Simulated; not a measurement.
# What HF and r²SCAN cost for C4H3F2NO

C4H3F2NO (SMILES FCc1nocc1F) has 11 atoms, and is taken here as neutral and with spin multiplicity 1. A run at the r²SCAN-D4/def2-SVP level (127 basis functions) finished in 4.5 s, on 2 threads of an Intel Xeon. Every run below took under ten seconds.

Neighbour distances include: C–F 1.33 to 1.37 Å, N–O 1.34 Å, C–O 1.33 Å, C–N 1.31 Å. Single points, computed with an electronic-structure code. Each one ran with 2 threads of an Intel Xeon.

| Method | Basis | Energy (hartree) | Wall time | Notes |
| --- | --- | --- | --- | --- |
| r²SCAN-D4 | def2-SVP (127 functions) | −483.20321 | 4.5 s | no search from other starts |
| HF | STO-3G (43 functions) | −474.96763 | 0.97 s |  |

No cost ratio is given, since the runs differ in settings.

The r²SCAN-D4/def2-SVP run was launched with `dft run input.yaml --threads 2 --pin off --max-ram 4350MiB --events-out events.jsonl --progress --plain --runs-dir runs`.

Each time is the wall time of a single run on a shared host, where other jobs can slow it. The program was a development build of December 2026, and later builds may differ in speed. Unless noted, its times include a search for a lower state from other starts. The results hold for the settings shown, and need not be converged.
